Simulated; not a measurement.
# The cost of calculations on Al2H2S2F4

Al2H2S2F4 has 10 atoms, and is taken here as neutral and with spin multiplicity 1. A run at the r²SCAN-D4/def2-SVP level (138 basis functions) took 4.8 s, on 2 threads of an Arm Neoverse V2. Every run below took under ten seconds.

Neighbour distances include: S–S 2.08 Å, Al–S 2.29 to 2.41 Å, Al–Al 2.99 Å, Al–F 1.63 to 1.84 Å. Single points, computed with an electronic-structure code. Each run used 2 threads of an Arm Neoverse V2.

| Method | Basis | Energy (hartree) | HOMO–LUMO gap (eV) | Wall time | Notes |
| --- | --- | --- | --- | --- | --- |
| r²SCAN-D4 | def2-SVP (138 functions) | −1681.22223 | 3.67 | 4.8 s | no search from other starts |
| HF | STO-3G (58 functions) | −1658.00150 | – | 0.46 s |  |

No cost ratio is given, since the runs differ in settings.

The r²SCAN-D4/def2-SVP run was launched with `dft run input.yaml --threads 2 --pin off --max-ram 6090MiB --events-out events.jsonl --progress --plain --runs-dir runs`.

Each time is the wall time of a single run on a shared host, where other jobs can slow it. The program was a development build of December 2026, and later builds may differ in speed. Unless noted, its times include a search for a lower state from other starts. The results hold for the settings shown, and need not be converged.
